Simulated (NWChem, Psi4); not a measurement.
Timings for C2H2Cl2: MP3 and more

C2H2Cl2 (SMILES [CH2+][C](Cl)Cl) has 6 atoms, and is taken here with a charge of +1 and with spin multiplicity 2. A run at the MP3/aug-cc-pVDZ level (118 basis functions) finished in 42 s in Psi4, on 1 thread of an Intel Xeon 6975P-C (Granite Rapids).

Neighbour distances: C–Cl 1.70 Å, C–C 1.37 Å, C–H 1.08 Å. Single points, run with Psi4 1.11. Settings: aug-cc-pVDZ (118 functions); unrestricted.

Method      Energy (hartree)  Correlation energy (hartree)  Wall time  Hardware                                       Notes
BLYP        −997.42126        –                             55 s       1 thread, AMD EPYC 9R45 (Zen 5)                also forces
r²SCAN      −997.35052        –                             1.8 min    1 thread, AMD EPYC 9R45 (Zen 5)                also forces
ωB97X-V     −997.28887        –                             2.0 min    1 thread, Intel Xeon 6975P-C (Granite Rapids)
DSD-PBEP86  −996.60992        –                             33 s       1 thread, Intel Xeon 6975P-C (Granite Rapids)  12 frozen orbitals; density fitting for correlation
MP3         −996.12857        −0.56702                      42 s       1 thread, Intel Xeon 6975P-C (Granite Rapids)  12 frozen orbitals

No ratio to BLYP is drawn for the higher levels, since the runs differ in hardware or settings.

The geometry is the same as above. Single points with forces, run with NWChem 7.3.0. Settings: unrestricted. Hardware for each run: 1 thread of an Intel Xeon 6975P-C (Granite Rapids).

Method  Basis                    Energy (hartree)
PBE     6-31+G* (84 functions)   −996.92156
HF      def2-SVP (74 functions)  −995.18579
PBE0    def2-SVP (74 functions)  −996.68831

No ratio to PBE/6-31+G* is drawn for PBE0/def2-SVP, since the runs differ in settings.

The MP3/aug-cc-pVDZ run was launched with:
    python run.py

Times are wall-clock times, each measured once on a host shared with other jobs, which makes it rough. Results belong to these settings; their convergence is not shown here.
